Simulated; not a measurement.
# The cost of calculations on C3H7FO

C3H7FO (SMILES C[OH+][C](C)F) has 12 atoms, and is taken here with a charge of +1 and with spin multiplicity 2. A run at the r²SCAN-D4/def2-SVP level (105 basis functions) needed 4.8 s, on 2 threads of an Intel Xeon at 2.5 GHz (Skylake/Cascade Lake). Every run below took under ten seconds.

Neighbour distances include: C–F 1.32 Å, C–O 1.44 to 1.48 Å, C–C 1.46 Å, O–H 0.98 Å. Single points, computed with an electronic-structure code. Settings: unrestricted. Each run used 2 threads of an Intel Xeon at 2.5 GHz (Skylake/Cascade Lake).
- r²SCAN-D4 (def2-SVP, 105 functions; no search from other starts): 4.8 s; energy −292.84393 hartree
- HF (STO-3G, 32 functions): 0.58 s; energy −287.92921 hartree

No ratio is drawn from the two times, since the runs differ in settings.

The r²SCAN-D4/def2-SVP run was launched with `dft run input.yaml --threads 2 --pin off --max-ram 4350MiB --events-out events.jsonl --progress --plain --runs-dir runs`.

Times are wall-clock times, each measured once on a host shared with other jobs, which makes it rough. The program was a development build of December 2026, and later builds may differ in speed. Unless noted, its times include a search for a lower state from other starts. The results hold for the settings shown, and need not be converged.
